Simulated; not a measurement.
# C2H8LiNSi: results and run times by method

C2H8LiNSi has 13 atoms, and is taken here as neutral and with spin multiplicity 3, which need not be its ground state. A run at the PBE0/def2-TZVPD level (243 basis functions) finished in 21 s, on 2 threads of an Arm Neoverse V1.

Neighbour distances include: Si–N 1.70 Å, Si–C 1.89 Å, Li–Si 2.49 Å, Li–N 1.75 Å. Single point, computed with an electronic-structure code. Settings: def2-TZVPD (243 functions); unrestricted. PBE0 took 21 s on 2 threads of an Arm Neoverse V1. Result: energy −432.47649 hartree.

Another geometry was used too. Neighbour distances include: Si–N 1.69 Å, Si–C 1.91 Å, Li–Si 2.85 Å, Li–N 1.76 Å. Single point, run with an electronic-structure code. Settings: def2-SVP (109 functions); unrestricted; no search from other starts. r²SCAN-D4 took 6.3 s on 2 threads of an Arm Neoverse V1. Result: energy −432.41148 hartree.

The PBE0/def2-TZVPD run was launched with `dft run input.yaml --threads 2 --pin off --max-ram 4350MiB --events-out events.jsonl --progress --plain --runs-dir runs`.

Times are wall-clock times, each measured once on a host shared with other jobs, which makes it rough. The program was a development build of December 2026, and later builds may differ in speed. Unless noted, its times include a search for a lower state from other starts. The results hold for the settings shown, and need not be converged.
